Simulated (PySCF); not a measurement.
# C2H3Cl3: results and run times by method

C2H3Cl3 has 8 atoms, and is taken here as neutral and with spin multiplicity 1. A run at the ωB97X-D3(BJ)/ma-def2-TZVP level (211 basis functions) finished in 13 s in PySCF, on 1 thread of an Arm Neoverse V2. Every run below took under a minute.

Neighbour distances: C–Cl 1.75 Å, C–C 1.48 Å, C–H 1.10 to 1.11 Å. No bond of normal length joins C2H3Cl2 and Cl, which come within 2.89 Å. Single points, computed with PySCF 2.14.0 (with in-house routines). Settings: density fitting. Each run used 1 thread of an Arm Neoverse V2.

| Method | Basis | Energy (hartree) | HOMO–LUMO gap (eV) | Dipole (D) | Wall time |
| --- | --- | --- | --- | --- | --- |
| BP86-D3(BJ) | def2-SV(P) (88 functions) | −1458.18766 | 0.74 | 4.91 | 4.7 s |
| ωB97X-D3(BJ) | ma-def2-TZVP (211 functions) | −1458.64671 | 6.85 | 6.58 | 13 s |

No ratio is drawn from the two times, since the runs differ in settings.

Each time is the wall time of a single run on a host shared with other jobs, which makes it rough. Results belong to these settings; their convergence is not shown here.
